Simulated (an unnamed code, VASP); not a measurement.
# Cs2HfCl6: results and run times by method

The system is a crystal of composition Cs2HfCl6. A run at the HSE06 level (9 atoms, 2×2×2 k mesh) took 7.1 min in VASP, with 1 MPI rank on an Intel Xeon Platinum 8488C (Sapphire Rapids).

Starting cell: 9 atoms, space group Fm-3m, edges of 7.413 Å, angles of 60°, 32.00 Å³ per atom. Relaxation of cell and atoms, run with the unnamed code. Settings: plane waves to 420 eV with PAW; a 4×4×4 k mesh; no spin polarisation; PBE-D3(BJ). Result: relaxed volume 31.59 Å³/atom, gap 4.18 eV.

Another cell: 9 atoms, space group Fm-3m, edges of 7.508 Å, angles of 60°, 33.26 Å³ per atom. Single point with forces, stress and fields on a grid, run with VASP 6.6.1. Settings: plane waves to 400 eV with PAW (Cl, Cs_sv, Hf_pv); a 2×2×2 k mesh; no spin polarisation. HSE06 (PRECFOCK = Fast) took 7.1 min with 1 MPI rank on an Intel Xeon Platinum 8488C (Sapphire Rapids). Result: gap 5.41 eV, pressure −1.4 GPa, largest force 0.628 eV/Å.

The forces show that the atoms are well away from equilibrium. The time of HSE06 includes a first step with PBE, which took 34 s.

Each step of the HSE06 run was launched with `mpirun -np 1 vasp_std > vasp.out`.

Each time is the wall time of a single run on a shared host, where other jobs can slow it. The unnamed code was a development build of December 2026. Gaps are read on the k mesh, which can miss the band edges. Results belong to these settings; their convergence is not shown here.
